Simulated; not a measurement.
# SiCl4F: results and run times by method

SiCl4F has 6 atoms, and is taken here as neutral and with spin multiplicity 2. A geometry optimisation at the B3LYP-D4/def2-SVP level (104 basis functions) needed 2.4 min, on 4 threads of an Arm Neoverse N1. Every run below took under five minutes.

Neighbour distances at the start: Si–Cl 2.07 Å, Cl–F 1.60 Å. No bond of normal length joins SiCl3 and ClF, which come within 2.79 Å. Geometry optimisation, run with an electronic-structure code. Settings: def2-SVP (104 functions); unrestricted. B3LYP-D4 took 2.4 min on 4 threads of an Arm Neoverse N1. Result: energy −2229.62058 hartree, dipole 0.93 D.

Neighbour distances at the start: Si–Cl 2.07 Å, Cl–F 1.60 Å. No bond of normal length joins SiCl3 and ClF, which come within 3.32 Å. Geometry optimisation, computed with an electronic-structure code. Settings: def2-SVP (104 functions); unrestricted. PBE-D4 took 33 s on 4 threads of an Intel Xeon Platinum 8375C (Ice Lake). Result: energy −2228.49251 hartree, dipole 2.22 D.

The B3LYP-D4 run was launched with `dft run input.yaml --threads 4 --pin off --max-ram 5120MiB --backend cpu --events-out ev --progress --plain --runs-dir out`.

Times are wall-clock times, each measured once on a host shared with other jobs, which makes it rough. The times of the program are those of a development build of December 2026. Unless noted, its times include a search for a lower state from other starts. Results belong to these settings; their convergence is not shown here.
